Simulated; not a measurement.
# Timings for CrHOCl5: PBE and r²SCAN

CrHOCl5 has 8 atoms, and is taken here with a charge of −3 and with spin multiplicity 4, which need not be its ground state. A run at the r²SCAN-D4/def2-TZVPD level (327 basis functions) took 3.6 min, on 4 threads of an Arm Neoverse N1, building on an earlier run.

Neighbour distances: Cr–Cl 2.45 to 2.50 Å, Cr–O 1.92 Å, O–H 0.98 Å. No bond of normal length joins CrHOCl3, Cl and Cl, which come within 20.68 Å. Single points, computed with an electronic-structure code. Settings: def2-TZVPD (327 functions); unrestricted; no search from other starts. Each run used 4 threads of an Arm Neoverse N1.

| Method | Energy (hartree) | Wall time | Notes |
| --- | --- | --- | --- |
| PBE-D4 | −3420.51861 | 2.0 min |  |
| r²SCAN-D4 | −3421.54709 | 3.6 min | started from an earlier run |

No cost ratio is given, since the runs differ in settings. The highest filled level lies above zero in at least one run, where the extra charge is then held only by the finite basis. ⟨S²⟩ of the unrestricted determinant reaches 4.10, against 3.75 for a pure spin state.

The r²SCAN-D4 run was launched with `dft run in.yaml --threads 4 --pin off --events-out ev --progress --plain --max-ram 8704MiB`.

Times are wall-clock times, each measured once on a shared host, where other jobs can slow it. The times of the program are those of a development build of December 2026. Results belong to these settings; their convergence is not shown here.
